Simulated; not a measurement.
The cost of calculations on CuTlO2

The system is a crystal of composition CuTlO2. A relaxation of cell and atoms at the r²SCAN level (8 atoms, 6×6×2 k mesh) took 89 s, on 1 thread of an Arm Neoverse V1.

Starting cell: 8 atoms, space group P6_3/mmc, edges of 3.537, 3.537 and 11.772 Å, angles of 90°, 90° and 120°, 15.94 Å³ per atom. Relaxations of cell and atoms, run with an electronic-structure code. Settings: no spin polarisation. Each run used 1 thread of an Arm Neoverse V1.

Method  Basis        k mesh   Relaxed volume (Å³/atom)  Gap (eV)  Wall time
PBE     PAW, 420 eV  12×12×4  16.09                     none      2.6 min
r²SCAN  PAW, 500 eV  6×6×2    15.28                     none      89 s

No ratio is drawn from the two times, since the runs differ in settings.

The r²SCAN run was launched with:
    dft run input.yaml --threads 1 --pin off --max-ram 3072MiB --backend cpu --events-out ev --progress --plain --runs-dir out

Each time is the wall time of a single run on a host shared with other jobs, which makes it rough. The program was a development build of December 2026, and later builds may differ in speed. Results belong to these settings; their convergence is not shown here.
